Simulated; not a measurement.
Timings for B3N4H6Br: r²SCAN, CCSD(T) and more

B3N4H6Br (SMILES NB1NBNB(Br)N1) has 14 atoms, and is taken here as neutral and with spin multiplicity 1. A run at the CCSD(T)/def2-SVP level (160 basis functions) took 2.3 min, on 2 threads of an Arm Neoverse V2. Every run below took under five minutes.

Neighbour distances: B–Br 1.96 Å, B–N 1.41 to 1.45 Å, N–H 1.01 Å, B–H 1.21 Å. Single points, run with an electronic-structure code. Each one ran with 2 threads of an Arm Neoverse V2.

Method   Basis                       Energy (hartree)  Correlation energy (hartree)  HOMO–LUMO gap (eV)  Dipole (D)  Wall time  Notes
PBE0     def2-SVPD (229 functions)   −2870.52928       –                             7.34                3.39        18 s       also forces
MP2      def2-TZVPP (349 functions)  −2869.62206       −1.38037                      –                   –           23 s       16 frozen orbitals
CCSD(T)  def2-SVP (160 functions)    −2868.80221       −1.20742                      –                   –           2.3 min    16 frozen orbitals

No ratio to PBE0/def2-SVPD is drawn for MP2/def2-TZVPP or CCSD(T)/def2-SVP, since the runs differ in settings.

Another geometry was used too. Neighbour distances: B–Br 1.90 Å, B–N 1.40 to 1.44 Å, N–H 1.00 to 1.01 Å, B–H 1.17 Å. Single point, computed with an electronic-structure code. Settings: def2-SVP (160 functions); no search from other starts. r²SCAN-D4 took 5.7 s on 2 threads of an Arm Neoverse V2. Result: energy −2870.97193 hartree, HOMO–LUMO gap 6.15 eV.

The CCSD(T)/def2-SVP run was launched with:
    dft run input.yaml --threads 2 --pin off --max-ram 5220MiB --events-out events.jsonl --progress --plain --runs-dir runs

Times are wall-clock times, each measured once on a host shared with other jobs, which makes it rough. The program was a development build of December 2026, and later builds may differ in speed. Unless noted, its times include a search for a lower state from other starts. Results belong to these settings; their convergence is not shown here.
